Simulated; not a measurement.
# Timings for CH6AlBGe: HF and r²SCAN

CH6AlBGe has 10 atoms, and is taken here as neutral and with spin multiplicity 1. A run at the r²SCAN-D4/def2-SVP level (108 basis functions) took 1.1 s, on 2 threads of an Intel Xeon 6975P-C (Granite Rapids).

Neighbour distances include: Al–Ge 2.60 Å, B–Ge 2.14 Å, Al–C 2.06 Å, Al–B 2.42 Å. Single points, run with an electronic-structure code. Hardware for each run: 2 threads of an Intel Xeon 6975P-C (Granite Rapids).

| Method | Basis | Energy (hartree) | HOMO–LUMO gap (eV) | Wall time | Notes |
| --- | --- | --- | --- | --- | --- |
| r²SCAN-D4 | def2-SVP (108 functions) | −2385.48964 | 2.99 | 1.1 s | no search from other starts |
| HF | STO-3G (43 functions) | −2355.93399 | – | 0.16 s |  |

No ratio is drawn from the two times, since the runs differ in settings.

The r²SCAN-D4/def2-SVP run was launched with `dft run input.yaml --threads 2 --pin off --max-ram 4350MiB --events-out events.jsonl --progress --plain --runs-dir runs`.

Times are wall-clock times, each measured once on a host shared with other jobs, which makes it rough. The program was a development build of December 2026, and later builds may differ in speed. Unless noted, its times include a search for a lower state from other starts. The results hold for the settings shown, and need not be converged.
